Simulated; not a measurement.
# What PBE and r²SCAN cost for CoGa

The system is a crystal of composition CoGa. A run at the r²SCAN level (2 atoms, 6×6×6 k mesh) took 44 s, on 1 thread of a virtual AMD Turin (Zen 5).

Cell: 2 atoms, space group P4/mmm, edges of 2.622, 2.622 and 3.437 Å, angles of 90°, 11.82 Å³ per atom. Single points with forces, stress and populations, computed with an electronic-structure code. Settings: a 6×6×6 k mesh; spin-polarised.

| Method | Basis | Gap (eV) | Pressure (GPa) | Net moment (μB) | Wall time | Hardware |
| --- | --- | --- | --- | --- | --- | --- |
| PBE | PAW, 420 eV | none | 4.5 | 0.03 | 3.1 s | 1 thread, Intel Xeon 6975P-C (Granite Rapids) |
| r²SCAN | PAW, 500 eV | none | −2.2 | 0.27 | 44 s | 1 thread, virtual AMD Turin (Zen 5) |

No cost ratio is given, since the runs differ in hardware and settings.

The starting cell is the same as above. Relaxation of cell and atoms, computed with an electronic-structure code. Further output: populations. Settings: plane waves to 500 eV with PAW; a 20×20×16 k mesh; spin-polarised. r²SCAN took 20 min on 1 thread of a virtual AMD Turin (Zen 5). Result: relaxed volume 11.58 Å³/atom, no gap, net moment 0.38 μB.

The r²SCAN (single point) run was launched with `dft run input.yaml --threads 1 --pin off --max-ram 3072MiB --backend cpu --events-out ev --progress --plain --runs-dir out`.

Each time is the wall time of a single run on a shared host, where other jobs can slow it. The times of the program are those of a development build of December 2026. With spin, its times can include a search for a lower state. Some runs may not have reached the lowest state. The results hold for the settings shown, and need not be converged.
